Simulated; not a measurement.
# The cost of calculations on GePH3F

GePH3F (SMILES [F][GeH]=[PH2+]) has 6 atoms, and is taken here with a charge of +1 and with spin multiplicity 1. A run at the CCSD(T)/def2-TZVPP level (163 basis functions) finished in 41 s, on 2 threads of an Arm Neoverse V2. Every run below took under a minute.

Neighbour distances: Ge–P 2.28 Å, Ge–F 1.71 Å, Ge–H 1.53 Å, P–H 1.42 Å. Single points, run with an electronic-structure code. Each one ran with 2 threads of an Arm Neoverse V2.

| Method | Basis | Energy (hartree) | Correlation energy (hartree) | HOMO–LUMO gap (eV) | Wall time | Notes |
| --- | --- | --- | --- | --- | --- | --- |
| PBE0 | def2-TZVPD (164 functions) | −2519.29352 | – | 5.49 | 3.9 s | also forces |
| CCSD(T) | def2-TZVPP (163 functions) | −2517.77277 | −0.67968 | – | 41 s | 15 frozen orbitals |

No cost ratio is given, since the runs differ in settings.

Another geometry was used too. Neighbour distances: Ge–P 2.34 Å, Ge–F 1.73 Å, Ge–H 1.58 Å, P–H 1.42 Å. Single point, run with an electronic-structure code. Settings: def2-SVP (79 functions); no search from other starts. r²SCAN-D4 took 1.4 s on 2 threads of an Arm Neoverse V2. Result: energy −2519.18592 hartree, HOMO–LUMO gap 3.99 eV.

The CCSD(T)/def2-TZVPP run was launched with `dft run input.yaml --threads 2 --pin off --max-ram 4350MiB --events-out events.jsonl --progress --plain --runs-dir runs`.

Times are wall-clock times, each measured once on a shared host, where other jobs can slow it. The program was a development build of December 2026, and later builds may differ in speed. Unless noted, its times include a search for a lower state from other starts. Results belong to these settings; their convergence is not shown here.
